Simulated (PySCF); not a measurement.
# C4H14AsB at 3 levels of theory: results, times and hardware

C4H14AsB (SMILES [BH3-][AsH2+]C(C)(C)C) has 20 atoms, and is taken here as neutral and with spin multiplicity 1. An NMR calculation at the PBE0/pcSseg-1 level (196 basis functions) took 61 s in PySCF, on 1 thread of an Arm Neoverse V1. Every run below took under five minutes.

Neighbour distances include: C–As 2.00 Å, B–As 2.05 Å, C–C 1.52 Å, As–H 1.49 Å. NMR calculations, computed with PySCF 2.14.0 (with in-house routines). Settings: density fitting. Each one ran with 1 thread of an Arm Neoverse V1.
- PW91 (STO-3G, 57 functions; also field gradients): 13 s; mean C shielding 202.1 ppm, mean H shielding 31.83 ppm, HOMO–LUMO gap 7.84 eV
- PBE0 (pcSseg-1, 196 functions; also field gradients and fields on a grid): 61 s; mean C shielding 153.4 ppm, mean H shielding 29.95 ppm, HOMO–LUMO gap 8.36 eV
- ωB97X (6-311G**, 218 functions; continuum solvent, water): 74 s; mean C shielding 160.9 ppm, mean H shielding 30.41 ppm, HOMO–LUMO gap 12.88 eV

No ratio to PW91/STO-3G is drawn for PBE0/pcSseg-1 or ωB97X/6-311G**, since the runs differ in settings.

Each time is the wall time of a single run on a shared host, where other jobs can slow it. The results hold for the settings shown, and need not be converged.
